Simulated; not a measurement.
CH7BGeSi at 2 levels of theory: results, times and hardware

CH7BGeSi has 11 atoms, and is taken here as neutral and with spin multiplicity 1. A run at the r²SCAN-D4/def2-SVP level (113 basis functions) needed 1.2 s, on 2 threads of an Intel Xeon 6975P-C (Granite Rapids). Every run below took under ten seconds.

Neighbour distances include: Ge–Si 2.72 Å, Ge–C 2.06 Å, B–Ge 2.12 Å, Si–C 1.88 Å. Single points, run with an electronic-structure code. Hardware for each run: 2 threads of an Intel Xeon 6975P-C (Granite Rapids).

Method     Basis                     Energy (hartree)  HOMO–LUMO gap (eV)  Wall time  Notes
r²SCAN-D4  def2-SVP (113 functions)  −2433.10706       2.69                1.2 s      no search from other starts
HF         STO-3G (44 functions)     −2403.15203       –                   0.18 s

No cost ratio is given, since the runs differ in settings.

The r²SCAN-D4/def2-SVP run was launched with:
    dft run input.yaml --threads 2 --pin off --max-ram 4350MiB --events-out events.jsonl --progress --plain --runs-dir runs

Each time is the wall time of a single run on a shared host, where other jobs can slow it. The times of the program are those of a development build of December 2026. Unless noted, its times include a search for a lower state from other starts. Results belong to these settings; their convergence is not shown here.
